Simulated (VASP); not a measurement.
# Timings for NaTlO2: LDA and PBE0

The system is a crystal of composition NaTlO2. A run at the PBE0 level (4 atoms, 6×6×4 k mesh) finished in 45 min in VASP, with 4 MPI ranks on an AMD EPYC 7R13 (Zen 3).

Cell: 4 atoms, space group P3m1, edges of 3.602, 3.602 and 6.063 Å, angles of 90°, 90° and 120°, 17.03 Å³ per atom. Single point with forces, stress and fields on a grid, computed with VASP 6.6.1. Settings: plane waves to 520 eV with PAW (Na_pv, O, Tl_d); a 6×6×4 k mesh; no spin polarisation. PBE0 took 45 min with 4 MPI ranks on an AMD EPYC 7R13 (Zen 3). Result: gap 1.51 eV, pressure −0.5 GPa, largest force 0.306 eV/Å.

The time of PBE0 includes a first step with PBE, which took 14 s.

Starting cell: 4 atoms, space group P3m1, edges of 3.665, 3.665 and 6.144 Å, angles of 90°, 90° and 120°, 17.86 Å³ per atom. Relaxation of cell and atoms, computed with VASP 6.6.1. Settings: plane waves to 600 eV with PAW (Na_pv, O, Tl_d); a 12×12×4 k mesh; no spin polarisation. LDA took 8.1 min with 1 MPI rank on an Intel Xeon 6975P-C (Granite Rapids). Result: relaxed volume 16.27 Å³/atom, no gap.

Each step of the PBE0 run was launched with `mpirun -np 4 vasp_std > vasp.out`.

Each time is the wall time of a single run on a host shared with other jobs, which makes it rough. Gaps are read on the k mesh, which can miss the band edges. The results hold for the settings shown, and need not be converged.
